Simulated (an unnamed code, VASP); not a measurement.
# MgSnSb2 at 2 levels of theory: results, times and hardware

The system is a crystal of composition MgSnSb2. A relaxation of cell and atoms at the r²SCAN+rVV10 level (8 atoms, 6×4×4 k mesh) finished in 3.2 h in VASP, with 1 MPI rank on an Intel Xeon.

Starting cell: 8 atoms, space group Pmc2_1, edges of 4.579, 7.938 and 7.556 Å, angles of 90°, 34.33 Å³ per atom. Relaxation of cell and atoms, computed with VASP 6.6.1. Settings: plane waves to 660 eV with PAW (Mg, Sb, Sn_d); a 6×4×4 k mesh; no spin polarisation. r²SCAN+rVV10 took 3.2 h with 1 MPI rank on an Intel Xeon. Result: relaxed volume 34.39 Å³/atom, gap 0.23 eV.

The time of r²SCAN+rVV10 includes a first relaxation with PBE, which took 45 min.

Starting cell: 8 atoms, space group Pmc2_1, edges of 4.495, 7.786 and 7.340 Å, angles of 90°, 32.11 Å³ per atom. Relaxation of cell and atoms, run with the unnamed code. Settings: plane waves to 420 eV with PAW; a 6×4×4 k mesh; no spin polarisation; PBEsol. Result: relaxed volume 34.33 Å³/atom, no gap.

Each step of the r²SCAN+rVV10 run was launched with `mpirun -np 1 vasp_std > vasp.out`.

Each time is the wall time of a single run on a shared host, where other jobs can slow it. The unnamed code was a development build of December 2026. Gaps are read on the k mesh, which can miss the band edges. Results belong to these settings; their convergence is not shown here.
